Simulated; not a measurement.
# Timings for Ge4N3: PBE and r²SCAN

The system is a crystal of composition Ge4N3. A run at the r²SCAN level (7 atoms, 8×8×8 k mesh) took 29 s, on 1 thread of an AMD EPYC 7R43 (Zen 3). Every run below took under five minutes.

Cell: 7 atoms, space group P-43m, edges of 4.534 Å, angles of 90°, 13.32 Å³ per atom. Single points with forces and stress, run with an electronic-structure code. Settings: an 8×8×8 k mesh; no spin polarisation. Each one ran with 1 thread of an AMD EPYC 7R43 (Zen 3).

| Method | Basis | Gap (eV) | Pressure (GPa) | Largest force (eV/Å) | Wall time | Notes |
| --- | --- | --- | --- | --- | --- | --- |
| PBE | PAW, 420 eV | none | 0.0 | 0.001 | 1.9 min | also bands on a path, DOS, Bader charges, populations and fields on a grid |
| r²SCAN | PAW, 500 eV | none | −4.9 | 0.133 | 29 s |  |

No cost ratio is given, since the runs differ in settings.

The r²SCAN run was launched with `dft run input.yaml --threads 1 --pin off --max-ram 2560MiB --backend cpu --events-out ev --progress --plain --runs-dir out`.

Each time is the wall time of a single run on a host shared with other jobs, which makes it rough. The program was a development build of December 2026, and later builds may differ in speed. Results belong to these settings; their convergence is not shown here.
